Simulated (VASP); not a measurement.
# SrSi6: results and run times by method

The system is a crystal of composition SrSi6. A run at the r²SCAN level (7 atoms, 4×4×4 k mesh) took 2.3 min in VASP, with 1 MPI rank on an Intel Xeon. Every run below took under five minutes.

Cell: 7 atoms, space group Pm-3m, edges of 5.096 Å, angles of 90°, 18.90 Å³ per atom. Single points with forces and stress, computed with VASP 6.6.1. Settings: no spin polarisation. Each run used 1 MPI rank on an Intel Xeon.
- LDA (plane waves to 500 eV with PAW (Si, Sr_sv); 4×4×4 mesh): 30 s; no gap, pressure 36.1 GPa, largest force 6.556 eV/Å
- revPBE (plane waves to 500 eV with PAW (Si, Sr_sv); 4×4×4 shifted mesh; also fields on a grid): 21 s; no gap, pressure 40.2 GPa, largest force 7.151 eV/Å
- r²SCAN (plane waves to 550 eV with PAW (Si, Sr_sv); 4×4×4 mesh): 2.3 min; no gap, pressure 39.0 GPa, largest force 7.039 eV/Å

No ratio to LDA is drawn for r²SCAN, since the runs differ in settings. The forces show that the atoms are well away from equilibrium. The time of r²SCAN includes a first step with PBE, which took 46 s.

Each step of the r²SCAN run was launched with `mpirun -np 1 vasp_std > vasp.out`.

Times are wall-clock times, each measured once on a host shared with other jobs, which makes it rough. The results hold for the settings shown, and need not be converged.
